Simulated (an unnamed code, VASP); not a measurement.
# AlH3 at 2 levels of theory: results, times and hardware

The system is a crystal of composition AlH3. A relaxation of cell and atoms at the r²SCAN+rVV10 level (8 atoms, 6×6×10 k mesh) took 24 min in VASP, with 1 MPI rank on an AMD EPYC (Zen 5).

Starting cell: 8 atoms, space group P6_3/mmc, edges of 6.005, 6.005 and 2.408 Å, angles of 90°, 90° and 120°, 9.40 Å³ per atom. Relaxation of cell and atoms, computed with VASP 6.6.1. Settings: plane waves to 550 eV with PAW (Al, H); a 6×6×10 k mesh; no spin polarisation. r²SCAN+rVV10 took 24 min with 1 MPI rank on an AMD EPYC (Zen 5). Result: relaxed volume 10.26 Å³/atom, gap 2.22 eV.

The time of r²SCAN+rVV10 includes a first relaxation with PBE, which took 2.4 min.

Starting cell: 8 atoms, space group P6_3/mmc, edges of 4.630, 4.630 and 4.476 Å, angles of 90°, 90° and 120°, 10.39 Å³ per atom. Relaxation of cell and atoms, computed with the unnamed code. Settings: plane waves to 420 eV with PAW; a 12×12×8 k mesh; no spin polarisation; PBE. Result: relaxed volume 10.37 Å³/atom, no gap.

Each step of the r²SCAN+rVV10 run was launched with `mpirun -np 1 vasp_std > vasp.out`.

Times are wall-clock times, each measured once on a shared host, where other jobs can slow it. Gaps are read on the k mesh, which can miss the band edges. Results belong to these settings; their convergence is not shown here.
